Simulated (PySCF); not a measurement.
# C18H10N2 at 2 levels of theory: results, times and hardware

C18H10N2 (SMILES C1=Cc2cc3cccc4c5cnccc5nc(c2=C1)c34) has 30 atoms, and is taken here as neutral and with spin multiplicity 1. An NMR calculation at the PBE0/pcSseg-1 level (390 basis functions) finished in 82 s in PySCF, on 1 thread of an Arm Neoverse V1. Every run below took under five minutes.

Neighbour distances: C–N 1.31 to 1.35 Å, C–C 1.35 to 1.45 Å, C–H 1.07 to 1.08 Å. NMR calculations, run with PySCF 2.14.0 (with in-house routines). Settings: pcSseg-1 (390 functions); density fitting. Each one ran with 1 thread of an Arm Neoverse V1.
- PBE: 43 s; mean C shielding 45.2 ppm, mean H shielding 23.55 ppm, HOMO–LUMO gap 1.50 eV
- PBE0: 82 s; mean C shielding 47.4 ppm, mean H shielding 23.46 ppm, HOMO–LUMO gap 2.96 eV

At the same numerical settings on the same kind of machine, PBE0 took about 1.9 times as long as PBE.

Times are wall-clock times, each measured once on a shared host, where other jobs can slow it. The results hold for the settings shown, and need not be converged.
